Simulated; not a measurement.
# What PBE and CCSD(T) cost for B3F2

B3F2 has 5 atoms, and is taken here as neutral and with spin multiplicity 2. A run at the CCSD(T)/def2-TZVPP level (155 basis functions) needed 88 s, on 4 threads of an Arm Neoverse V1, building on an earlier run. Every run below took under five minutes.

Neighbour distances: B–F 1.29 Å, B–B 1.52 Å. Single points, run with an electronic-structure code. Settings: unrestricted; no search from other starts. Each run used 4 threads of an Arm Neoverse V1.

| Method | Basis | Energy (hartree) | Correlation energy (hartree) | Wall time | Notes |
| --- | --- | --- | --- | --- | --- |
| PBE-D4 | def2-TZVP (155 functions) | −274.01642 | – | 5.5 s | started from an earlier run |
| r²SCAN-D4 | def2-TZVP (155 functions) | −274.18953 | – | 40 s | started from an earlier run; also forces |
| HF | def2-TZVP (155 functions) | −273.01563 | – | 4.0 s | started from an earlier run |
| PBE0-D4 | def2-TZVP (155 functions) | −274.02025 | – | 7.0 s | started from an earlier run |
| r²SCANh-D4 | def2-TZVP (155 functions) | −274.17415 | – | 14 s | started from an earlier run |
| ωB97M-V | def2-TZVP (155 functions) | −274.23795 | – | 26 s | started from an earlier run |
| PBE0-DH | cc-pVDZ (70 functions) | −273.88545 | – | 9.5 s | 5 frozen orbitals; also forces |
| MP2 | def2-TZVP (155 functions) | −273.74620 | −0.73056 | 26 s | 5 frozen orbitals; started from an earlier run |
| RPA@PBE | def2-TZVP (155 functions) | −274.13514 | −1.17644 | 14 s | 5 frozen orbitals; started from an earlier run |
| CCSD(T) | def2-TZVPP (155 functions) | −273.80394 | −0.78831 | 88 s | 5 frozen orbitals; started from an earlier run |

No ratio to PBE-D4/def2-TZVP is drawn for the higher levels, because of different settings or a start from an earlier run. ⟨S²⟩ of the unrestricted determinant reaches 1.04, against 0.75 for a pure spin state.

The CCSD(T)/def2-TZVPP run was launched with `dft run in.yaml --threads 4 --pin off --events-out ev --progress --plain --max-ram 3916MiB`.

Times are wall-clock times, each measured once on a shared host, where other jobs can slow it. The program was a development build of December 2026, and later builds may differ in speed. The results hold for the settings shown, and need not be converged.
